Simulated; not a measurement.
# TlBiTe2 at 2 levels of theory: results, times and hardware

The system is a crystal of composition TlBiTe2. A run at the r²SCAN level (8 atoms, 6×4×4 k mesh) finished in 57 s, on 2 threads of an Arm Neoverse V1. Every run below took under a minute.

Cell: 8 atoms, space group Pmmn, edges of 4.530, 6.487 and 9.557 Å, angles of 90°, 35.10 Å³ per atom. Single points with forces, stress and bands on a path, computed with an electronic-structure code. Settings: a 6×4×4 k mesh; no spin polarisation. Each run used 2 threads of an Arm Neoverse V1.
- PBE (plane waves to 420 eV with PAW): 25 s; no gap, pressure 0.7 GPa, largest force 0.066 eV/Å
- r²SCAN (plane waves to 500 eV with PAW): 57 s; no gap, pressure 0.0 GPa, largest force 0.004 eV/Å

No ratio is drawn from the two times, since the runs differ in settings.

The r²SCAN run was launched with `dft run input.yaml --threads 2 --pin off --max-ram 3686MiB --backend cpu --events-out ev --progress --plain --runs-dir out`.

Each time is the wall time of a single run on a host shared with other jobs, which makes it rough. The program was a development build of December 2026, and later builds may differ in speed. The results hold for the settings shown, and need not be converged.
